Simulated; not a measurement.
# CH4GaPZn at 2 levels of theory: results, times and hardware

CH4GaPZn has 8 atoms, and is taken here as neutral and with spin multiplicity 3, which need not be its ground state. A run at the B3LYP5/pcseg-2 level (219 basis functions) needed 48 s, on 4 threads of an Intel Xeon Platinum 8375C (Ice Lake). Every run below took under a minute.

Neighbour distances include: Zn–Ga 2.60 Å, Ga–P 2.38 Å, Zn–P 2.33 Å, Ga–C 2.02 Å. Single points, run with an electronic-structure code. Settings: unrestricted. Each run used 4 threads of an Intel Xeon Platinum 8375C (Ice Lake).
- BLYP-D4 (def2-SVPD, 148 functions; also forces): 9.0 s; energy −4085.49184 hartree, dipole 1.74 D
- B3LYP5 (pcseg-2, 219 functions): 48 s; energy −4085.89653 hartree

No cost ratio is given, since the runs differ in settings.

The B3LYP5/pcseg-2 run was launched with `dft run in.yaml --threads 4 --pin off --events-out ev --progress --plain --max-ram 10444MiB`.

Each time is the wall time of a single run on a shared host, where other jobs can slow it. The times of the program are those of a development build of December 2026. Unless noted, its times include a search for a lower state from other starts. Results belong to these settings; their convergence is not shown here.
